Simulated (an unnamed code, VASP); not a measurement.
# What PBE0 cost for Be3Os

The system is a crystal of composition Be3Os. A run at the PBE0 level (8 atoms, 3×3×3 k mesh) finished in 39 s in the unnamed code, on 2 threads of an AMD EPYC 9R45 (Zen 5).

Cell: 8 atoms, space group Pm-3n, edges of 4.263 Å, angles of 90°, 9.69 Å³ per atom. Single point with forces, stress, DOS, Bader charges, populations and fields on a grid, computed with the unnamed code. Settings: plane waves to 420 eV with PAW; a 3×3×3 k mesh; no spin polarisation. PBE0 took 39 s on 2 threads of an AMD EPYC 9R45 (Zen 5). Result: no gap, pressure 2.6 GPa.

Another cell: 8 atoms, space group Pm-3n, edges of 4.297 Å, angles of 90°, 9.91 Å³ per atom. Single point, run with VASP 6.6.1. Settings: plane waves to 600 eV with PAW (Be, Os); an 8×8×8 k mesh; no spin polarisation. PBE result: no gap, pressure 1.6 GPa.

The PBE0 run was launched with `dft run input.yaml --threads 2 --pin off --max-ram 5120MiB --backend cpu --events-out ev --progress --plain --runs-dir out`.

Times are wall-clock times, each measured once on a host shared with other jobs, which makes it rough. The times of the unnamed code are those of a development build of December 2026. The 3×3×3 mesh is coarse, and a denser one would cost more. Results belong to these settings; their convergence is not shown here.
